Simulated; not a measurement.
CH4AlBSi at 2 levels of theory: results, times and hardware

CH4AlBSi (SMILES [BH]1C=[SiH][AlH]1) has 8 atoms, and is taken here as neutral and with spin multiplicity 1. A run at the r²SCAN-D4/def2-SVP level (84 basis functions) took 1.6 s, on 2 threads of an Arm Neoverse V1. Every run below took under ten seconds.

Neighbour distances include: Al–Si 2.47 Å, Si–C 1.84 Å, Al–B 2.04 Å, B–C 1.49 Å. Single points, computed with an electronic-structure code. Each run used 2 threads of an Arm Neoverse V1.

Method     Basis                    Energy (hartree)  Wall time  Notes
r²SCAN-D4  def2-SVP (84 functions)  −596.87547        1.6 s      no search from other starts
HF         STO-3G (32 functions)    −588.57426        0.12 s

No cost ratio is given, since the runs differ in settings.

The r²SCAN-D4/def2-SVP run was launched with:
    dft run input.yaml --threads 2 --pin off --max-ram 4350MiB --events-out events.jsonl --progress --plain --runs-dir runs

Times are wall-clock times, each measured once on a shared host, where other jobs can slow it. The program was a development build of December 2026, and later builds may differ in speed. Unless noted, its times include a search for a lower state from other starts. The results hold for the settings shown, and need not be converged.
